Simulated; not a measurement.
# WS2Cl2 at 11 levels of theory: results, times and hardware

WS2Cl2 (SMILES [S]=[W](=[S])([Cl])[Cl]) has 5 atoms, and is taken here as neutral and with spin multiplicity 1. A run at the CCSD(T)/def2-TZVPP level (224 basis functions) needed 1.9 min, on 4 threads of an Intel Xeon Platinum 8259CL (Cascade Lake). Every run below took under five minutes.

Neighbour distances: W–Cl 2.24 Å, W–S 2.11 Å. Single points, run with an electronic-structure code. Settings: core potential. Each run used 4 threads of an Intel Xeon Platinum 8259CL (Cascade Lake).

| Method | Basis | Energy (hartree) | Correlation energy (hartree) | HOMO–LUMO gap (eV) | Dipole (D) | Wall time | Notes |
| --- | --- | --- | --- | --- | --- | --- | --- |
| LDA | def2-TZVPP (224 functions) | −1778.38502 | – | 2.32 | – | 1.5 s |  |
| BLYP-D4 | def2-TZVPP (224 functions) | −1784.18207 | – | 2.34 | – | 2.3 s |  |
| B97M-V | def2-TZVPP (224 functions) | −1783.72911 | – | 2.75 | – | 7.5 s |  |
| r²SCAN-D4 | def2-TZVPP (224 functions) | −1784.10410 | – | 2.66 | 0.85 | 5.5 s | also forces |
| HSE06-D4 | def2-TZVPP (224 functions) | −1783.55171 | – | 3.38 | – | 4.0 s |  |
| PBE0-D4 | def2-TZVPP (224 functions) | −1783.58135 | – | 4.14 | – | 3.9 s |  |
| ωB97X-V | def2-TZVPP (224 functions) | −1783.84603 | – | 8.25 | – | 8.5 s |  |
| PBE-QIDH | def2-TZVPP (224 functions) | −1783.14341 | – | – | – | 7.0 s | 20 frozen orbitals |
| MP2 | def2-QZVPP (361 functions) | −1782.11403 | −1.38454 | – | – | 19 s | 20 frozen orbitals |
| RPA@PBE | def2-TZVPP (224 functions) | −1782.43783 | −1.83817 | – | – | 8.0 s | 20 frozen orbitals |
| CCSD(T) | def2-TZVPP (224 functions) | −1781.98769 | −1.30706 | – | – | 1.9 min | 20 frozen orbitals |

On like hardware and at like settings, PBE-QIDH/def2-TZVPP took about 4.7 times as long as LDA/def2-TZVPP, RPA@PBE/def2-TZVPP about 5.3 times and CCSD(T)/def2-TZVPP about 77 times. No ratio to LDA/def2-TZVPP is drawn for r²SCAN-D4/def2-TZVPP or MP2/def2-QZVPP, since the runs differ in settings.

The CCSD(T)/def2-TZVPP run was launched with `dft run in.yaml --threads 4 --pin off --events-out ev --progress --plain --max-ram 10444MiB`.

Times are wall-clock times, each measured once on a shared host, where other jobs can slow it. The times of the program are those of a development build of December 2026. Unless noted, its times include a search for a lower state from other starts. Results belong to these settings; their convergence is not shown here.
